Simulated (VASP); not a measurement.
# C6Bi2Se3 at 2 levels of theory: results, times and hardware

The system is an interface cell of composition C6Bi2Se3. A run at the r²SCAN level (11 atoms, 9×9×1 k mesh) needed 54 min in VASP, with 1 MPI rank on an Intel Xeon.

Cell: 11 atoms, edges of 4.255, 4.255 and 25.220 Å, angles of 90°, 90° and 120°. Single point with forces, stress and fields on a grid, run with VASP 6.6.1. Settings: plane waves to 520 eV with PAW (Bi_d, C, Se); a 9×9×1 k mesh; no spin polarisation. PBEsol-D4 took 23 min with 1 MPI rank on an AMD EPYC (Zen 5). Result: no gap, largest force 0.015 eV/Å.

Another structure of this composition: 11 atoms, edges of 4.205, 4.205 and 25.420 Å, angles of 90°, 90° and 120°. Single point with forces and stress, run with VASP 6.6.1. Settings: plane waves to 580 eV with PAW (Bi_d, C, Se); a 9×9×1 k mesh; no spin polarisation. r²SCAN took 54 min with 1 MPI rank on an Intel Xeon. Result: no gap, largest force 0.016 eV/Å.

The time of r²SCAN includes a first step with PBE, which took 17 min.

Each step of the r²SCAN run was launched with `mpirun -np 1 vasp_std > vasp.out`.

Times are wall-clock times, each measured once on a host shared with other jobs, which makes it rough. Results belong to these settings; their convergence is not shown here.
